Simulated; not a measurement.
How long does CCSD(T) take for SnSiNH5Cl4?

SnSiNH5Cl4 has 12 atoms, and is taken here as neutral and with spin multiplicity 1. A run at the CCSD(T)/def2-TZVPP level finished in 5.6 min, on 8 threads of an Intel Xeon 6975P-C (Granite Rapids).

Neighbour distances include: Sn–Cl 2.31 to 2.34 Å, Sn–N 2.08 Å, Si–N 1.79 Å, Cl–H 1.42 Å. No bond of normal length joins SnSiNH4Cl3 and HCl, which come within 1.49 Å. The geometry comes from a search for a transition state. Single points, run with an electronic-structure code. Settings: def2-TZVPP; core potential. Hardware for each run: 8 threads of an Intel Xeon 6975P-C (Granite Rapids).

Method     Energy (hartree)  Dipole (D)  Wall time  Notes
LDA        −2394.69942       3.37        1.5 s      also forces
PBE-D4     −2401.65350       3.28        2.0 s      also forces
B97M-V     −2402.05775       3.21        6.1 s      also forces
r²SCAN-D4  −2402.52499       3.38        3.5 s      also forces
B3LYP-D4   −2402.79102       3.34        5.3 s      also forces
PBE0-D4    −2401.83941       3.36        4.9 s      also forces
ωB97M-V    −2402.42766       3.28        9.5 s      also forces
B2PLYP     −2401.71645       –           5.5 s
MP2        −2399.33042       –           4.2 s
CCSD(T)    −2399.46527       –           5.6 min

At the same numerical settings on the same kind of machine, r²SCAN-D4 took about 1.8 times as long as PBE-D4, and ωB97M-V about 4.8 times. No ratio to PBE-D4 is drawn for B2PLYP, MP2 or CCSD(T), since the runs differ in settings.

The CCSD(T) run was launched with:
    dft run input.yaml --threads 8 --pin off --max-ram 18432MiB --backend cpu --events-out ev --progress --plain --runs-dir out

Each time is the wall time of a single run on a host shared with other jobs, which makes it rough. The program was a development build of December 2026, and later builds may differ in speed. Unless noted, its times include a search for a lower state from other starts. Results belong to these settings; their convergence is not shown here.
